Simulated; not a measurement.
The cost of calculations on C4H5BOS

C4H5BOS (SMILES Bc1cc(O)cs1) has 12 atoms, and is taken here as neutral and with spin multiplicity 1. A run at the CCSD(T)/def2-SVP level (127 basis functions) took 44 s, on 2 threads of an Intel Xeon at 2.5 GHz (Skylake/Cascade Lake).

Neighbour distances include: C–S 1.72 to 1.76 Å, C–O 1.36 Å, C–C 1.40 to 1.42 Å, B–C 1.52 Å. Single points, computed with an electronic-structure code. Each run used 2 threads of an Intel Xeon at 2.5 GHz (Skylake/Cascade Lake).

Method   Basis                       Energy (hartree)  Correlation energy (hartree)  Wall time  Notes
MP2      def2-TZVPP (298 functions)  −652.67976        −1.14531                      36 s       11 frozen orbitals
CCSD(T)  def2-SVP (127 functions)    −652.10869        −1.00473                      44 s       11 frozen orbitals

No cost ratio is given, since the runs differ in settings.

Another geometry was used too. Neighbour distances include: C–S 1.71 to 1.75 Å, C–O 1.36 Å, C–C 1.37 to 1.41 Å, B–C 1.52 Å. Single point, run with an electronic-structure code. Settings: def2-SVP (127 functions); no search from other starts. r²SCAN-D4 took 9.7 s on 2 threads of an Intel Xeon at 2.5 GHz (Skylake/Cascade Lake). Result: energy −653.18754 hartree, HOMO–LUMO gap 3.18 eV.

The CCSD(T)/def2-SVP run was launched with:
    dft run input.yaml --threads 2 --pin off --max-ram 5220MiB --events-out events.jsonl --progress --plain --runs-dir runs

Times are wall-clock times, each measured once on a shared host, where other jobs can slow it. The program was a development build of December 2026, and later builds may differ in speed. Unless noted, its times include a search for a lower state from other starts. Results belong to these settings; their convergence is not shown here.
